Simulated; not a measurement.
# Timings for AlBGeH4Cl2: HF and r²SCAN

AlBGeH4Cl2 has 9 atoms, and is taken here as neutral and with spin multiplicity 1. A run at the r²SCAN-D4/def2-SVP level (120 basis functions) took 2.2 s, on 2 threads of an Intel Xeon 6975P-C (Granite Rapids).

Neighbour distances include: Ge–Cl 2.39 to 2.40 Å, Al–Cl 2.23 Å, Al–B 2.07 Å, Ge–H 1.64 Å. Single points, run with an electronic-structure code. Hardware for each run: 2 threads of an Intel Xeon 6975P-C (Granite Rapids).
- r²SCAN-D4 (def2-SVP, 120 functions; no search from other starts): 2.2 s; energy −3266.38270 hartree, HOMO–LUMO gap 3.00 eV
- HF (STO-3G, 54 functions): 0.26 s; energy −3226.74394 hartree

No ratio is drawn from the two times, since the runs differ in settings.

The r²SCAN-D4/def2-SVP run was launched with `dft run input.yaml --threads 2 --pin off --max-ram 4350MiB --events-out events.jsonl --progress --plain --runs-dir runs`.

Each time is the wall time of a single run on a host shared with other jobs, which makes it rough. The times of the program are those of a development build of December 2026. Unless noted, its times include a search for a lower state from other starts. Results belong to these settings; their convergence is not shown here.
